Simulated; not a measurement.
# What HF and r²SCAN cost for CFMgSi

CFMgSi (SMILES [F][Mg][C]#[Si+]) has 4 atoms, and is taken here with a charge of +1 and with spin multiplicity 1. A run at the r²SCAN-D4/def2-SVP level (64 basis functions) needed 1.5 s, on 2 threads of an Arm Neoverse V1.

Neighbour distances: Mg–F 1.70 Å, Si–C 1.74 Å, Mg–C 2.11 Å. Single points, run with an electronic-structure code. Each one ran with 2 threads of an Arm Neoverse V1.

| Method | Basis | Energy (hartree) | Wall time | Notes |
| --- | --- | --- | --- | --- |
| r²SCAN-D4 | def2-SVP (64 functions) | −626.69337 | 1.5 s | no search from other starts |
| HF | STO-3G (28 functions) | −617.83835 | 0.20 s |  |

No cost ratio is given, since the runs differ in settings.

The r²SCAN-D4/def2-SVP run was launched with `dft run input.yaml --threads 2 --pin off --max-ram 4350MiB --events-out events.jsonl --progress --plain --runs-dir runs`.

Times are wall-clock times, each measured once on a host shared with other jobs, which makes it rough. The program was a development build of December 2026, and later builds may differ in speed. Unless noted, its times include a search for a lower state from other starts. Results belong to these settings; their convergence is not shown here.
